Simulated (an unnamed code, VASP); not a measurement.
# Timings for Rb2SiTe3: r²SCAN

The system is a crystal of composition Rb2SiTe3. A relaxation of cell and atoms at the r²SCAN+rVV10 level (6 atoms, 6×6×2 k mesh) finished in 35 min in VASP, with 1 MPI rank on an Intel Xeon.

Starting cell: 6 atoms, space group P-3m1, edges of 4.054, 4.054 and 14.008 Å, angles of 90°, 90° and 120°, 33.23 Å³ per atom. Relaxation of cell and atoms, run with VASP 6.6.1. Settings: plane waves to 550 eV with PAW (Rb_sv, Si, Te); a 6×6×2 k mesh; no spin polarisation. r²SCAN+rVV10 took 35 min with 1 MPI rank on an Intel Xeon. Result: relaxed volume 34.16 Å³/atom, no gap.

The time of r²SCAN+rVV10 includes a first relaxation with PBE, which took 5.9 min.

Starting cell: 12 atoms, space group P1, edges of 8.132, 4.107 and 14.100 Å, angles of 88.9°, 90.3° and 120.5°, 33.82 Å³ per atom. Relaxation of cell and atoms, run with the unnamed code. Settings: plane waves to 420 eV with PAW; a 6×6×2 k mesh; no spin polarisation; PBEsol on one NVIDIA H100 GPU and 2 threads of an AMD EPYC 7R13 (Zen 3). Result: relaxed volume 32.40 Å³/atom, no gap.

Each step of the r²SCAN+rVV10 run was launched with `mpirun -np 1 vasp_std > vasp.out`.

Each time is the wall time of a single run on a shared host, where other jobs can slow it. The unnamed code was a development build of December 2026. Results belong to these settings; their convergence is not shown here.
